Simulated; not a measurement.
# How long does CCSDTQ take for GeAsH2?

GeAsH2 has 4 atoms, and is taken here with a charge of +1 and with spin multiplicity 1. A run at the CCSDTQ/cc-pVDZ level (64 basis functions) took 10 s, on one NVIDIA H100 GPU and 2 threads of an AMD EPYC 7R13 (Zen 3).

Neighbour distances: Ge–As 2.22 Å, Ge–H 1.54 Å. Single points, run with an electronic-structure code.

| Method | Basis | Energy (hartree) | Correlation energy (hartree) | Wall time | Hardware | Notes |
| --- | --- | --- | --- | --- | --- | --- |
| PBE | cc-pVTZ (114 functions) | −4313.15306 | – | 19 s | 1 thread, AMD EPYC 7R13 (Zen 3) | unrestricted |
| r²SCAN | cc-pVTZ (114 functions) | −4313.78472 | – | 55 s | 1 thread, AMD EPYC 7R13 (Zen 3) | unrestricted; also forces |
| HF | cc-pVTZ (114 functions) | −4310.50790 | – | 15 s | 1 thread, AMD EPYC 7R13 (Zen 3) | unrestricted |
| B3LYP | cc-pVTZ (114 functions) | −4313.89782 | – | 18 s | 1 thread, AMD EPYC 7R13 (Zen 3) | unrestricted |
| HSE06 | cc-pVTZ (114 functions) | −4313.27279 | – | 24 s | 1 thread, AMD EPYC 7R13 (Zen 3) | unrestricted |
| PBE0 | cc-pVTZ (114 functions) | −4313.27038 | – | 16 s | 1 thread, AMD EPYC 7R13 (Zen 3) | unrestricted; also forces |
| B2PLYP | cc-pVTZ (114 functions) | −4312.97880 | – | 21 s | 1 thread, AMD EPYC 7R13 (Zen 3) | 28 frozen orbitals; unrestricted |
| RPA@PBE | cc-pVTZ (114 functions) | −4310.84503 | −0.39218 | 26 s | 1 thread, AMD EPYC 7R13 (Zen 3) | 28 frozen orbitals; unrestricted |
| CCSD(T) | cc-pVTZ (114 functions) | −4310.72929 | −0.24436 | 15 s | 1 thread, AMD EPYC 7R13 (Zen 3) | 28 frozen orbitals; also forces |
| CCSDT(Q) | cc-pVTZ (114 functions) | −4310.73179 | −0.24686 | 8.5 s | 1 × NVIDIA H100 + 2 threads, AMD EPYC 7R13 (Zen 3) | 28 frozen orbitals |
| CCSDTQ | cc-pVDZ (64 functions) | −4310.54428 | −0.20576 | 10 s | 1 × NVIDIA H100 + 2 threads, AMD EPYC 7R13 (Zen 3) | 28 frozen orbitals |

No ratio to PBE/cc-pVTZ is drawn for the higher levels, because of different hardware or settings or searches for a lower state. ⟨S²⟩ of the unrestricted determinant reaches 0.94, against 0.00 for a pure spin state. CCSDT(Q)/cc-pVTZ lies 2.50 millihartree below CCSD(T)/cc-pVTZ.

The CCSDTQ/cc-pVDZ run was launched with `dft run in.yaml --threads 2 --pin off --events-out ev --progress --plain --max-ram 24576MiB --backend cuda --devices 0, --max-vram 18GiB`.

Times are wall-clock times, each measured once on a host shared with other jobs, which makes it rough. Other jobs may have used the GPU too. The program was a development build of December 2026, and later builds may differ in speed. Unless noted, its times include a search for a lower state from other starts. Results belong to these settings; their convergence is not shown here.
